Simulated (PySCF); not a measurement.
# What ωB97X and PBE0 cost for C4H5FSe

C4H5FSe (SMILES FC1CC1=C[SeH]) has 11 atoms, and is taken here as neutral and with spin multiplicity 1. A TDDFT calculation at the PBE0/def2-SVPD level (184 basis functions) took 45 s in PySCF, on 1 thread of an Intel Xeon at 2.5 GHz. Every run below took under a minute.

Neighbour distances include: C–Se 1.89 Å, C–F 1.36 Å, C–C 1.32 to 1.51 Å, Se–H 1.47 Å. TDDFT calculation with polarisability, run with PySCF 2.14.0 (with in-house routines). Settings: def2-SVPD (184 functions); density fitting. PBE0 (6 singlets) took 45 s on 1 thread of an Intel Xeon at 2.5 GHz. Result: lowest singlet excitation 4.74 eV, HOMO–LUMO gap 5.72 eV.

The geometry is the same as above. Single point, computed with PySCF 2.14.0 (with in-house routines). Settings: def2-TZVP (233 functions); density fitting; continuum solvent, diethylether. ωB97X-D3(BJ) took 34 s on 1 thread of an Intel Xeon at 2.5 GHz. Result: energy −2656.86218 hartree, HOMO–LUMO gap 10.18 eV, dipole 2.03 D.

Each time is the wall time of a single run on a shared host, where other jobs can slow it. Results belong to these settings; their convergence is not shown here.
